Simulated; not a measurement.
# Si2NH4Cl: results and run times by method

Si2NH4Cl (SMILES [SiH3]N[Si]Cl) has 8 atoms, and is taken here as neutral and with spin multiplicity 3, which need not be its ground state. A run at the PBE0/def2-TZVPD level (205 basis functions) finished in 17 s, on 1 thread of an Intel Xeon Platinum 8259CL (Cascade Lake). Every run below took under a minute.

Neighbour distances: Si–Cl 2.13 Å, Si–N 1.73 to 1.76 Å, Si–H 1.49 Å, N–H 1.02 Å. Single point, run with an electronic-structure code. Settings: def2-TZVPD (205 functions); unrestricted. PBE0 took 17 s on 1 thread of an Intel Xeon Platinum 8259CL (Cascade Lake). Result: energy −1095.90801 hartree.

Another geometry was used too. Neighbour distances: Si–Cl 2.07 Å, Si–N 1.72 to 1.75 Å, Si–H 1.46 Å, N–H 1.01 Å. Single point, computed with an electronic-structure code. Settings: def2-SVP (88 functions); unrestricted; no search from other starts. r²SCAN-D4 took 4.8 s on 1 thread of an Intel Xeon Platinum 8259CL (Cascade Lake). Result: energy −1095.82938 hartree.

The PBE0/def2-TZVPD run was launched with `dft run input.yaml --threads 1 --pin off --max-ram 2610MiB --events-out events.jsonl --progress --plain --runs-dir runs`.

Times are wall-clock times, each measured once on a host shared with other jobs, which makes it rough. The times of the program are those of a development build of December 2026. Unless noted, its times include a search for a lower state from other starts. Results belong to these settings; their convergence is not shown here.
